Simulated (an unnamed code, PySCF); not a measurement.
# C4H5BrO2: results and run times by method

C4H5BrO2 (SMILES COC(=O)C=CBr) has 12 atoms, and is taken here as neutral and with spin multiplicity 1.

Neighbour distances: C–Br 1.87 Å, C–O 1.21 to 1.42 Å, C–C 1.33 to 1.48 Å, C–H 1.08 to 1.09 Å. Single points, run with the unnamed code. Hardware for each run: 4 threads of an Arm Neoverse V2.

| Method | Basis | Energy (hartree) | Wall time | Notes |
| --- | --- | --- | --- | --- |
| r²SCAN-D4 | def2-SVP (141 functions) | −2879.30437 | 1.6 s | no search from other starts |
| HF | STO-3G (53 functions) | −2844.83125 | 0.18 s |  |

No cost ratio is given, since the runs differ in settings.

Another geometry was used too. Neighbour distances: C–Br 1.87 Å, C–O 1.20 to 1.42 Å, C–C 1.33 to 1.48 Å, C–H 1.08 to 1.09 Å. TDDFT calculation with polarisability and fields on a grid, computed with PySCF 2.14.0 (with in-house routines). Settings: def2-SVPD (207 functions); density fitting; PBE0 (6 singlets and 2 triplets). Result: lowest singlet excitation 4.32 eV, HOMO–LUMO gap 5.94 eV.

The r²SCAN-D4/def2-SVP run was launched with `dft run input.yaml --threads 4 --pin off --max-ram 7830MiB --events-out events.jsonl --progress --plain --runs-dir runs`.

Times are wall-clock times, each measured once on a host shared with other jobs, which makes it rough. The unnamed code was a development build of December 2026, and later builds may differ in speed. Unless noted, its times include a search for a lower state from other starts. The results hold for the settings shown, and need not be converged.
